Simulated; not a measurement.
How long does PBE0 take for CH4BrFZn?

CH4BrFZn has 8 atoms, and is taken here as neutral and with spin multiplicity 1. A geometry optimisation at the PBE0/def2-SVP level (111 basis functions) took 1.7 min, on 4 threads of an Arm Neoverse N1. Every run below took under five minutes.

Neighbour distances at the start: Zn–F 1.78 Å, Zn–C 1.93 Å, Br–H 1.47 Å, C–H 1.10 Å. No bond of normal length joins CH3FZn and HBr, which come within 2.17 Å. Geometry optimisation, computed with an electronic-structure code. Settings: def2-SVP (111 functions); unrestricted. PBE0 took 1.7 min on 4 threads of an Arm Neoverse N1. Result: energy −4492.60628 hartree, dipole 1.12 D.

Neighbour distances at the start: Zn–F 1.79 Å, Zn–C 1.92 Å, Br–H 1.48 Å, C–H 1.11 Å. No bond of normal length joins CH3FZn and HBr, which come within 2.17 Å. Geometry optimisation, run with an electronic-structure code. Settings: def2-SVP (111 functions). PBE-D4 took 29 s on 2 threads of an Arm Neoverse V2. Result: energy −4492.48145 hartree, dipole 1.09 D.

The PBE0 run was launched with:
    dft run input.yaml --threads 4 --pin off --max-ram 5120MiB --backend cpu --events-out ev --progress --plain --runs-dir out

Times are wall-clock times, each measured once on a shared host, where other jobs can slow it. The program was a development build of December 2026, and later builds may differ in speed. Unless noted, its times include a search for a lower state from other starts. Results belong to these settings; their convergence is not shown here.
